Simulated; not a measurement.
# Timings for CH2FGe: r²SCAN, CCSD(T) and more

CH2FGe (SMILES [CH2]=[Ge+][F]) has 5 atoms, and is taken here with a charge of +1 and with spin multiplicity 1. A run at the CCSD(T)/def2-TZVPP level (138 basis functions) needed 82 s, on 1 thread of an AMD EPYC (Zen 3). Every run below took under five minutes.

Neighbour distances: Ge–F 1.69 Å, Ge–C 1.90 Å, C–H 1.11 Å. Single points, computed with an electronic-structure code. Hardware for each run: 1 thread of an AMD EPYC (Zen 3).
- PBE0 (def2-TZVPD, 149 functions; also forces): 11 s; energy −2215.42858 hartree, HOMO–LUMO gap 3.55 eV
- CCSD(T) (def2-TZVPP, 138 functions; 11 frozen orbitals): 82 s; energy −2214.20658 hartree, correlation energy −0.66152 hartree

No ratio is drawn from the two times, since the runs differ in settings.

Another geometry was used too. Neighbour distances: Ge–F 1.71 Å, Ge–C 1.93 Å, C–H 1.11 Å. Single point, run with an electronic-structure code. Settings: def2-SVP (70 functions); no search from other starts. r²SCAN-D4 took 2.9 s on 1 thread of an AMD EPYC (Zen 3). Result: energy −2215.31977 hartree.

The CCSD(T)/def2-TZVPP run was launched with `dft run input.yaml --threads 1 --pin off --max-ram 2610MiB --events-out events.jsonl --progress --plain --runs-dir runs`.

Each time is the wall time of a single run on a host shared with other jobs, which makes it rough. The program was a development build of December 2026, and later builds may differ in speed. Unless noted, its times include a search for a lower state from other starts. Results belong to these settings; their convergence is not shown here.
